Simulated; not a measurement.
# CH3CdCl: results and run times by method

CH3CdCl has 6 atoms, and is taken here with a charge of −1 and with spin multiplicity 2. A run at the PBE0-D4/def2-TZVPD level (150 basis functions) needed 5.5 s, on 4 threads of an Intel Xeon Platinum 8488C (Sapphire Rapids). Every run below took under ten seconds.

Neighbour distances: Cd–Cl 2.29 Å, Cd–C 2.09 Å, C–H 1.09 Å. Single points, computed with an electronic-structure code. Settings: def2-TZVPD (150 functions); unrestricted; core potential. Hardware for each run: 4 threads of an Intel Xeon Platinum 8488C (Sapphire Rapids).
- PBE-D4 (no search from other starts; started from an earlier run): 1.6 s; energy −667.70030 hartree
- r²SCAN-D4 (no search from other starts; started from an earlier run): 6.0 s; energy −667.93804 hartree
- PBE0-D4: 5.5 s; energy −667.72916 hartree

No ratio to PBE-D4 is drawn for r²SCAN-D4 or PBE0-D4, because of different settings or a start from an earlier run. The highest filled level lies above zero in at least one run, where the extra charge is then held only by the finite basis.

The PBE0-D4 run was launched with `dft run in.yaml --threads 4 --pin off --events-out ev --progress --plain --max-ram 3916MiB`.

Each time is the wall time of a single run on a shared host, where other jobs can slow it. The times of the program are those of a development build of December 2026. Unless noted, its times include a search for a lower state from other starts. Results belong to these settings; their convergence is not shown here.
